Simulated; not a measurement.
How long does r²SCAN take for CH6BInSi?

CH6BInSi has 10 atoms, and is taken here as neutral and with spin multiplicity 1. A run at the r²SCAN-D4/def2-SVP level (102 basis functions) finished in 1.9 s, on 2 threads of an Intel Xeon Platinum 8259CL (Cascade Lake). Every run below took under ten seconds.

Neighbour distances include: In–C 2.46 Å, B–Si 1.96 Å, B–C 1.48 Å, Si–H 1.48 to 1.55 Å. Single points, computed with an electronic-structure code. Hardware for each run: 2 threads of an Intel Xeon Platinum 8259CL (Cascade Lake).

Method     Basis                     Energy (hartree)  HOMO–LUMO gap (eV)  Wall time  Notes
r²SCAN-D4  def2-SVP (102 functions)  −546.03031        2.90                1.9 s      no search from other starts; core potential
HF         STO-3G (52 functions)     −6033.69570       –                   0.71 s

No ratio is drawn from the two times, since the runs differ in settings.

The r²SCAN-D4/def2-SVP run was launched with:
    dft run input.yaml --threads 2 --pin off --max-ram 4350MiB --events-out events.jsonl --progress --plain --runs-dir runs

Each time is the wall time of a single run on a shared host, where other jobs can slow it. The program was a development build of December 2026, and later builds may differ in speed. Unless noted, its times include a search for a lower state from other starts. Results belong to these settings; their convergence is not shown here.
